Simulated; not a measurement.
# SiNH3Cl2: results and run times by method

SiNH3Cl2 has 7 atoms, and is taken here as neutral and with spin multiplicity 1. A run at the CCSD(T)/def2-TZVPP level (199 basis functions) finished in 43 s, on 4 threads of an Intel Xeon at 2.5 GHz.

Neighbour distances: Si–Cl 2.04 to 2.06 Å, Si–N 1.69 Å, Si–H 1.47 Å, N–H 1.01 Å. The geometry need not be a minimum. Single points, computed with an electronic-structure code. Hardware for each run: 4 threads of an Intel Xeon at 2.5 GHz.

| Method | Basis | Energy (hartree) | Correlation energy (hartree) | HOMO–LUMO gap (eV) | Wall time | Notes |
| --- | --- | --- | --- | --- | --- | --- |
| LDA | def2-TZVPP (199 functions) | −1262.06113 | – | – | 1.7 s |  |
| PBE-D4 | def2-TZVPP (199 functions) | −1266.06524 | – | – | 2.5 s |  |
| B97M-V | def2-TZVPP (199 functions) | −1266.33469 | – | – | 7.5 s |  |
| r²SCAN-D4 | def2-TZVPP (199 functions) | −1266.54125 | – | – | 4.7 s |  |
| HF | STO-3G (35 functions) | −1250.37678 | – | – | 0.25 s |  |
| B3LYP-D4 | def2-TZVPP (199 functions) | −1266.71620 | – | – | 3.7 s |  |
| PBE0-D4 | def2-TZVPP (199 functions) | −1266.17291 | – | 8.72 | 4.1 s |  |
| ωB97M-V | def2-TZVPP (199 functions) | −1266.57046 | – | – | 9.1 s |  |
| PBE-QIDH | def2-TZVPP (199 functions) | −1265.91234 | – | – | 6.0 s | 16 frozen orbitals |
| MP2 | def2-QZVPP (357 functions) | −1265.15271 | −0.77592 | – | 19 s | 16 frozen orbitals |
| RPA@PBE | def2-TZVPP (199 functions) | −1265.45913 | −1.16898 | – | 4.6 s | 16 frozen orbitals |
| CCSD(T) | def2-TZVPP (199 functions) | −1265.12675 | −0.78765 | – | 43 s | 16 frozen orbitals |

With matching settings and hardware, PBE-QIDH/def2-TZVPP took about 2.4 times as long as PBE-D4/def2-TZVPP, RPA@PBE/def2-TZVPP about 1.8 times and CCSD(T)/def2-TZVPP about 17 times. No ratio to PBE-D4/def2-TZVPP is drawn for MP2/def2-QZVPP, since the runs differ in settings.

The CCSD(T)/def2-TZVPP run was launched with `dft run in.yaml --threads 4 --pin off --events-out ev --progress --plain --max-ram 9574MiB`.

Times are wall-clock times, each measured once on a host shared with other jobs, which makes it rough. The times of the program are those of a development build of December 2026. Unless noted, its times include a search for a lower state from other starts. Results belong to these settings; their convergence is not shown here.
